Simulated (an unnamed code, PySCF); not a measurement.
# MoNH2SOCl at 7 levels of theory: results, times and hardware

MoNH2SOCl (SMILES [NH2][Mo](=[O])(=[S])[Cl]) has 7 atoms, and is taken here as neutral and with spin multiplicity 1. A run at the CCSD(T)/def2-SVP level (105 basis functions) took 1.8 min in the unnamed code, on 1 thread of an Arm Neoverse V2.

Neighbour distances include: Mo–Cl 2.26 Å, Mo–S 2.11 Å, Mo–O 1.67 Å, Mo–N 1.91 Å. Single points, computed with the unnamed code. Settings: def2-SVP (105 functions); core potential. Each one ran with 1 thread of an Arm Neoverse V2.

| Method | Energy (hartree) | Correlation energy (hartree) | HOMO–LUMO gap (eV) | Wall time | Notes |
| --- | --- | --- | --- | --- | --- |
| BLYP | −1057.54374 | – | 2.89 | 13 s |  |
| PBE | −1057.13002 | – | 2.92 | 14 s |  |
| HF | −1054.72132 | – | 10.74 | 6.6 s |  |
| MP2 | −1055.82276 | −1.10144 | – | 8.4 s | 12 frozen orbitals |
| CCSD(T) | −1055.82237 | −1.10105 | – | 1.8 min | 12 frozen orbitals |

No ratio to PBE is drawn for MP2 or CCSD(T), because of different settings or searches for a lower state. MP2 gives 100 % of the correlation energy of CCSD(T).

The geometry is the same as above. Single points with forces, run with PySCF 2.14.0. Each one ran with 1 thread of an Intel Xeon at 2.7 GHz.

| Method | Basis | Energy (hartree) | Correlation energy (hartree) | HOMO–LUMO gap (eV) | Dipole (D) | Notes |
| --- | --- | --- | --- | --- | --- | --- |
| r²SCAN | def2-SVP (105 functions) | −1057.50886 | – | 3.20 | 3.93 | core potential |
| HF | def2-SVP (105 functions) | −1054.72132 | – | 10.74 | 3.97 | core potential |
| PBE0 | def2-SVP (105 functions) | −1057.12218 | – | 4.82 | 3.89 | core potential |
| MP2 | 3-21G (84 functions) | −4939.94348 | −0.73153 | – | – | 26 frozen orbitals |

The CCSD(T)/def2-SVP run was launched with `dft run job.yaml --threads 1 --pin off --max-ram 2610MiB --events-out events.jsonl --progress --plain --runs-dir runs`.

Each time is the wall time of a single run on a host shared with other jobs, which makes it rough. The unnamed code was a development build of December 2026, and later builds may differ in speed. Unless noted, its times include a search for a lower state from other starts. The results hold for the settings shown, and need not be converged.
